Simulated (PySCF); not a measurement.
# How long does PBE0 take for C6H11NSi2?

C6H11NSi2 has 20 atoms, and is taken here as neutral and with spin multiplicity 1. An NMR calculation at the PBE0/pcSseg-1 level (222 basis functions) took 27 s in PySCF, on 1 thread of an AMD EPYC 9R45 (Zen 5). Every run below took under a minute.

Neighbour distances include: Si–Si 2.65 Å, Si–C 1.90 to 1.92 Å, C–N 1.37 to 1.43 Å, C–C 1.38 to 1.42 Å. NMR calculations, computed with PySCF 2.14.0 (with in-house routines). Settings: pcSseg-1 (222 functions); density fitting. Each run used 1 thread of an AMD EPYC 9R45 (Zen 5).

| Method | Mean C shielding (ppm) | Mean H shielding (ppm) | HOMO–LUMO gap (eV) | Wall time | Notes |
| --- | --- | --- | --- | --- | --- |
| PBE0 | 101.4 | 26.76 | 5.79 | 27 s | also field gradients |
| ωB97X-D | 100.9 | 26.93 | 9.34 | 33 s |  |

No cost ratio is given, since the runs differ in settings.

Each time is the wall time of a single run on a shared host, where other jobs can slow it. The results hold for the settings shown, and need not be converged.
